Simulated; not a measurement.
# How long does HSE06 take for Pt16CO?

The system is a slab of composition Pt16CO. A run at the HSE06 level (18 atoms, 6×6×1 k mesh) took 11 min, on 8 threads of an Arm Neoverse V1.

Cell: 18 atoms, edges of 5.549, 5.549 and 24.797 Å, angles of 90°, 90° and 60°. Single points with forces, computed with an electronic-structure code. Settings: a 6×6×1 k mesh; no spin polarisation. Each run used 8 threads of an Arm Neoverse V1.
- PBE-D3(BJ) (plane waves to 420 eV with PAW): 14 s; no gap, largest force 0.614 eV/Å
- revPBE (plane waves to 420 eV with PAW): 14 s; no gap, largest force 0.665 eV/Å
- r²SCAN (plane waves to 500 eV with PAW): 28 s; no gap, largest force 0.942 eV/Å
- HSE06 (plane waves to 420 eV with PAW): 11 min; no gap, largest force 1.839 eV/Å

At the same numerical settings on the same kind of machine, HSE06 took about 49 times as long as PBE-D3(BJ). No ratio to PBE-D3(BJ) is drawn for r²SCAN, since the runs differ in settings. The forces show that the atoms are well away from equilibrium.

The HSE06 run was launched with `dft run input.yaml --threads 8 --pin off --max-ram 20480MiB --backend cpu --events-out ev --progress --plain --runs-dir out`.

Times are wall-clock times, each measured once on a shared host, where other jobs can slow it. The program was a development build of December 2026, and later builds may differ in speed. The results hold for the settings shown, and need not be converged.
